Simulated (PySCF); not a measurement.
# The cost of calculations on C3HF3NO

C3HF3NO (SMILES N#C[CH-]OC(F)(F)F) has 9 atoms, and is taken here with a charge of −1 and with spin multiplicity 1. An NMR calculation at the PBE0/pcSseg-1 level (141 basis functions) took 19 s in PySCF, on 1 thread of an Arm Neoverse N1.

Neighbour distances include: C–F 1.36 to 1.38 Å, C–O 1.27 to 1.50 Å, C–N 1.17 Å, C–C 1.37 Å. NMR calculations, computed with PySCF 2.14.0 (with in-house routines). Settings: density fitting.

| Method | Basis | Mean C shielding (ppm) | Mean H shielding (ppm) | HOMO–LUMO gap (eV) | Wall time | Hardware | Notes |
| --- | --- | --- | --- | --- | --- | --- | --- |
| B97-2 | pcSseg-1 (141 functions) | 64.4 | 26.23 | 5.41 | 16 s | 1 thread, Arm Neoverse N1 |  |
| PBE0 | pcSseg-1 (141 functions) | 63.7 | 26.11 | 5.73 | 19 s | 1 thread, Arm Neoverse N1 | also field gradients |
| ωB97X-D | ANO-RCC-VDZP (117 functions) | 72.1 | 26.37 | 8.83 | 31 s | 1 thread, Intel Xeon Platinum 8375C (Ice Lake) | also field gradients |

No ratio to B97-2/pcSseg-1 is drawn for PBE0/pcSseg-1 or ωB97X-D/ANO-RCC-VDZP, since the runs differ in hardware or settings.

Each time is the wall time of a single run on a host shared with other jobs, which makes it rough. Results belong to these settings; their convergence is not shown here.
